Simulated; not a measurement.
C9H6N2: results and run times by method

C9H6N2 (SMILES CC1=CC(=CC#CC#N)N=C1) has 17 atoms, and is taken here as neutral and with spin multiplicity 1. A run at the r²SCAN-D4/def2-SVP level (184 basis functions) needed 1.7 s, on 8 threads of an Arm Neoverse V2. Every run below took under ten seconds.

Neighbour distances: C–N 1.15 to 1.40 Å, C–C 1.22 to 1.48 Å, C–H 1.07 to 1.09 Å. Single points, run with an electronic-structure code. Hardware for each run: 8 threads of an Arm Neoverse V2.

Method     Basis                     Energy (hartree)  HOMO–LUMO gap (eV)  Wall time  Notes
r²SCAN-D4  def2-SVP (184 functions)  −455.35408        2.54                1.7 s      no search from other starts
HF         STO-3G (61 functions)     −447.44486        –                   0.22 s

No ratio is drawn from the two times, since the runs differ in settings.

The r²SCAN-D4/def2-SVP run was launched with:
    dft run input.yaml --threads 8 --pin off --max-ram 13920MiB --events-out events.jsonl --progress --plain --runs-dir runs

Times are wall-clock times, each measured once on a host shared with other jobs, which makes it rough. The program was a development build of December 2026, and later builds may differ in speed. Unless noted, its times include a search for a lower state from other starts. The results hold for the settings shown, and need not be converged.
